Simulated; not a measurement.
Timings for C10H10RuS2: PBE, MP2 and more

C10H10RuS2 has 23 atoms, and is taken here as neutral and with spin multiplicity 1. A run at the MP2/def2-SVP level (257 basis functions) finished in 13 s, on 4 threads of an Arm Neoverse V1, building on an earlier run. Every run below took under a minute.

Neighbour distances include: Ru–C 2.17 to 2.18 Å, C–S 1.77 Å, C–C 1.43 to 1.44 Å, S–H 1.35 Å. Single points, run with an electronic-structure code. Settings: no search from other starts. Each one ran with 4 threads of an Arm Neoverse V1.

Method     Basis                      Energy (hartree)  Correlation energy (hartree)  HOMO–LUMO gap (eV)  Dipole (D)  Wall time  Notes
LDA        def2-TZVP (484 functions)  −1272.19724       –                             3.62                –           10 s       core potential; started from an earlier run
PBE-D4     def2-TZVP (484 functions)  −1277.83066       –                             3.66                1.53        22 s       core potential; started from an earlier run; also forces
r²SCAN-D4  def2-TZVP (484 functions)  −1278.38159       –                             4.05                –           31 s       core potential; started from an earlier run
HF         STO-3G (105 functions)     −5563.95445       –                             14.33               –           2.1 s
BHLYP-D4   def2-TZVP (484 functions)  −1278.22675       –                             7.81                –           56 s       core potential; started from an earlier run
PBE0-D4    def2-TZVP (484 functions)  −1277.88204       –                             5.91                –           39 s       core potential; started from an earlier run
MP2        def2-SVP (257 functions)   −1275.20388       −2.10257                      –                   –           13 s       20 frozen orbitals; core potential; started from an earlier run

No ratio to PBE-D4/def2-TZVP is drawn for the higher levels, since the runs differ in settings.

The MP2/def2-SVP run was launched with:
    dft run in.yaml --threads 4 --pin off --events-out ev --progress --plain --max-ram 6963MiB

Times are wall-clock times, each measured once on a host shared with other jobs, which makes it rough. The times of the program are those of a development build of December 2026. The results hold for the settings shown, and need not be converged.
